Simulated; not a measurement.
# RbKMg6 at 2 levels of theory: results, times and hardware

The system is a crystal of composition RbKMg6. A run at the r²SCAN-D3(BJ) level (8 atoms, 5×5×5 k mesh) took 8.4 s, on 4 threads of an Intel Xeon 6975P-C (Granite Rapids). Every run below took under ten seconds.

Cell: 8 atoms, space group Amm2, edges of 5.207, 8.362 and 8.362 Å, angles of 46.7°, 90° and 90°, 33.11 Å³ per atom. Single points with forces and stress, run with an electronic-structure code. Settings: a 5×5×5 k mesh; no spin polarisation. Hardware for each run: 4 threads of an Intel Xeon 6975P-C (Granite Rapids).

| Method | Basis | Gap (eV) | Pressure (GPa) | Largest force (eV/Å) | Wall time |
| --- | --- | --- | --- | --- | --- |
| PBE | PAW, 420 eV | none | 0.0 | 0.098 | 3.7 s |
| r²SCAN-D3(BJ) | PAW, 500 eV | none | −0.8 | 0.174 | 8.4 s |

No cost ratio is given, since the runs differ in settings.

The r²SCAN-D3(BJ) run was launched with `dft run input.yaml --threads 4 --pin off --max-ram 11264MiB --backend cpu --events-out ev --progress --plain --runs-dir out`.

Each time is the wall time of a single run on a shared host, where other jobs can slow it. The program was a development build of December 2026, and later builds may differ in speed. Results belong to these settings; their convergence is not shown here.
